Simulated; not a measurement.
# How long does CCSD(T) take for B3SiH7S?

B3SiH7S (SMILES BSB(B)[SiH3]) has 12 atoms, and is taken here as neutral and with spin multiplicity 1. A run at the CCSD(T)/def2-SVP level (113 basis functions) took 2.9 s, on 2 threads of an AMD EPYC 9R45 (Zen 5).

Neighbour distances include: B–S 1.80 to 1.82 Å, B–Si 2.03 Å, B–B 1.65 Å, Si–H 1.50 Å. Single points, computed with an electronic-structure code. Each run used 2 threads of an AMD EPYC 9R45 (Zen 5).

| Method | Basis | Energy (hartree) | Correlation energy (hartree) | Wall time | Notes |
| --- | --- | --- | --- | --- | --- |
| MP2 | def2-TZVPP (275 functions) | −765.22128 | −0.59710 | 2.7 s | 13 frozen orbitals |
| CCSD(T) | def2-SVP (113 functions) | −764.87486 | −0.57146 | 2.9 s | 13 frozen orbitals |

No cost ratio is given, since the runs differ in settings.

Another geometry was used too. Neighbour distances include: B–S 1.77 to 1.82 Å, B–Si 1.99 Å, B–B 1.60 Å, Si–H 1.47 Å. Single point, run with an electronic-structure code. Settings: def2-SVP (113 functions); no search from other starts. r²SCAN-D4 took 0.78 s on 2 threads of an AMD EPYC 9R45 (Zen 5). Result: energy −766.02464 hartree.

The CCSD(T)/def2-SVP run was launched with `dft run input.yaml --threads 2 --pin off --max-ram 4350MiB --events-out events.jsonl --progress --plain --runs-dir runs`.

Times are wall-clock times, each measured once on a host shared with other jobs, which makes it rough. The program was a development build of December 2026, and later builds may differ in speed. Unless noted, its times include a search for a lower state from other starts. Results belong to these settings; their convergence is not shown here.
